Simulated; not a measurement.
# C5H6BP: results and run times by method

C5H6BP (SMILES Bc1cccpc1) has 13 atoms, and is taken here as neutral and with spin multiplicity 1. A run at the CCSD(T)/def2-SVP level (132 basis functions) finished in 21 s, on 2 threads of an Intel Xeon Platinum 8259CL (Cascade Lake). Every run below took under a minute.

Neighbour distances include: C–P 1.74 to 1.75 Å, C–C 1.39 to 1.41 Å, B–C 1.55 Å, C–H 1.09 to 1.10 Å. Single points, computed with an electronic-structure code. Each one ran with 2 threads of an Intel Xeon Platinum 8259CL (Cascade Lake).
- MP2 (def2-TZVPP, 312 functions; 11 frozen orbitals): 16 s; energy −559.34051 hartree, correlation energy −1.03031 hartree
- CCSD(T) (def2-SVP, 132 functions; 11 frozen orbitals): 21 s; energy −558.89328 hartree, correlation energy −0.93716 hartree

No ratio is drawn from the two times, since the runs differ in settings.

Another geometry was used too. Neighbour distances include: C–P 1.73 to 1.74 Å, C–C 1.38 to 1.40 Å, B–C 1.55 Å, C–H 1.08 Å. Single point, computed with an electronic-structure code. Settings: def2-SVP (132 functions); no search from other starts. r²SCAN-D4 took 2.8 s on 2 threads of an Intel Xeon Platinum 8259CL (Cascade Lake). Result: energy −559.88287 hartree, HOMO–LUMO gap 3.64 eV.

The CCSD(T)/def2-SVP run was launched with `dft run input.yaml --threads 2 --pin off --max-ram 5220MiB --events-out events.jsonl --progress --plain --runs-dir runs`.

Times are wall-clock times, each measured once on a shared host, where other jobs can slow it. The program was a development build of December 2026, and later builds may differ in speed. Unless noted, its times include a search for a lower state from other starts. Results belong to these settings; their convergence is not shown here.
